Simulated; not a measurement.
Timings for C3H4F2O2: HF and r²SCAN

C3H4F2O2 (SMILES FC1(F)COCO1) has 11 atoms, and is taken here as neutral and with spin multiplicity 1. A run at the r²SCAN-D4/def2-SVP level (118 basis functions) finished in 2.4 s, on 2 threads of an Arm Neoverse V1. Every run below took under ten seconds.

Neighbour distances: C–F 1.35 to 1.36 Å, C–O 1.36 to 1.42 Å, C–C 1.54 Å, C–H 1.09 to 1.10 Å. Single points, run with an electronic-structure code. Hardware for each run: 2 threads of an Arm Neoverse V1.

Method     Basis                     Energy (hartree)  Wall time  Notes
r²SCAN-D4  def2-SVP (118 functions)  −466.26970        2.4 s      no search from other starts
HF         STO-3G (39 functions)     −458.33331        0.22 s

No cost ratio is given, since the runs differ in settings.

The r²SCAN-D4/def2-SVP run was launched with:
    dft run input.yaml --threads 2 --pin off --max-ram 4350MiB --events-out events.jsonl --progress --plain --runs-dir runs

Each time is the wall time of a single run on a shared host, where other jobs can slow it. The times of the program are those of a development build of December 2026. Unless noted, its times include a search for a lower state from other starts. The results hold for the settings shown, and need not be converged.
